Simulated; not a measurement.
# CH4AlFSSi at 8 levels of theory: results, times and hardware

CH4AlFSSi has 9 atoms, and is taken here as neutral and with spin multiplicity 1. A run at the CCSD(T)/def2-TZVPP level (244 basis functions) finished in 1.8 min, on 4 threads of an Arm Neoverse V1. Every run below took under five minutes.

Neighbour distances include: Al–S 2.38 Å, Si–F 1.60 Å, C–S 1.64 Å, Si–C 1.86 Å. Single points, computed with an electronic-structure code. Each run used 4 threads of an Arm Neoverse V1.

| Method | Basis | Energy (hartree) | Correlation energy (hartree) | HOMO–LUMO gap (eV) | Dipole (D) | Wall time | Notes |
| --- | --- | --- | --- | --- | --- | --- | --- |
| PBE-D4 | def2-TZVPP (244 functions) | −1069.98686 | – | 1.54 | 1.87 | 2.7 s | also forces |
| r²SCAN-D4 | def2-TZVPP (244 functions) | −1070.44594 | – | 1.81 | 1.87 | 5.5 s | also forces |
| B3LYP-D4 | def2-TZVPP (244 functions) | −1070.66720 | – | 3.23 | 1.81 | 5.0 s | also forces |
| PBE0-D4 | def2-TZVPP (244 functions) | −1070.07205 | – | 3.60 | – | 3.5 s |  |
| ωB97X-V | def2-TZVPP (244 functions) | −1070.39591 | – | 8.11 | – | 8.5 s |  |
| B2PLYP | def2-TZVPP (244 functions) | −1070.13922 | – | – | – | 6.0 s | 17 frozen orbitals |
| MP2 | def2-QZVPP (444 functions) | −1069.01718 | −0.83778 | – | – | 22 s | 17 frozen orbitals |
| CCSD(T) | def2-TZVPP (244 functions) | −1068.99920 | −0.85396 | – | – | 1.8 min | 17 frozen orbitals |

On like hardware and at like settings, r²SCAN-D4/def2-TZVPP took about 2.1 times as long as PBE-D4/def2-TZVPP, and B3LYP-D4/def2-TZVPP about 1.9 times. No ratio to PBE-D4/def2-TZVPP is drawn for the other higher levels, since the runs differ in settings.

The CCSD(T)/def2-TZVPP run was launched with `dft run in.yaml --threads 4 --pin off --events-out ev --progress --plain --max-ram 10444MiB`.

Each time is the wall time of a single run on a shared host, where other jobs can slow it. The times of the program are those of a development build of December 2026. Unless noted, its times include a search for a lower state from other starts. The results hold for the settings shown, and need not be converged.
